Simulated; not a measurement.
# How long does r²SCAN take for C4H5FSi?

C4H5FSi (SMILES F[SiH]=CC1C=C1) has 11 atoms, and is taken here as neutral and with spin multiplicity 1. A run at the r²SCAN-D4/def2-SVP level (113 basis functions) took 6.0 s, on 2 threads of an AMD EPYC (Zen 3). Every run below took under ten seconds.

Neighbour distances include: Si–F 1.62 Å, Si–C 1.75 Å, C–C 1.30 to 1.51 Å, Si–H 1.44 Å. Single points, run with an electronic-structure code. Each one ran with 2 threads of an AMD EPYC (Zen 3).
- r²SCAN-D4 (def2-SVP, 113 functions; no search from other starts): 6.0 s; energy −544.21539 hartree
- HF (STO-3G, 39 functions): 0.98 s; energy −535.94969 hartree

No cost ratio is given, since the runs differ in settings.

The r²SCAN-D4/def2-SVP run was launched with `dft run input.yaml --threads 2 --pin off --max-ram 4350MiB --events-out events.jsonl --progress --plain --runs-dir runs`.

Times are wall-clock times, each measured once on a host shared with other jobs, which makes it rough. The times of the program are those of a development build of December 2026. Unless noted, its times include a search for a lower state from other starts. The results hold for the settings shown, and need not be converged.
